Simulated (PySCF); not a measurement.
# Timings for C5H6FO3: ωB97X and PBE0

C5H6FO3 (SMILES COC1(F)C=C([O-])OC1) has 15 atoms, and is taken here with a charge of −1 and with spin multiplicity 1. An NMR calculation at the PBE0/pcSseg-1 level (183 basis functions) took 16 s in PySCF, on 1 thread of an Intel Xeon 6975P-C (Granite Rapids). Every run below took under a minute.

Neighbour distances: C–F 1.47 Å, C–O 1.22 to 1.42 Å, C–C 1.41 to 1.53 Å, C–H 1.09 to 1.11 Å. NMR calculation, computed with PySCF 2.14.0 (with in-house routines). Settings: pcSseg-1 (183 functions); density fitting. PBE0 took 16 s on 1 thread of an Intel Xeon 6975P-C (Granite Rapids). Result: mean C shielding 87.7 ppm, mean H shielding 28.01 ppm, HOMO–LUMO gap 5.92 eV.

The geometry is the same as above. Single point, computed with PySCF 2.14.0 (with in-house routines). Settings: ma-def2-SVP (192 functions); density fitting; continuum solvent, dichloromethane. ωB97X-D3(BJ) took 10 s on 1 thread of an Intel Xeon 6975P-C (Granite Rapids). Result: energy −519.55034 hartree, HOMO–LUMO gap 9.51 eV.

Each time is the wall time of a single run on a shared host, where other jobs can slow it. The results hold for the settings shown, and need not be converged.
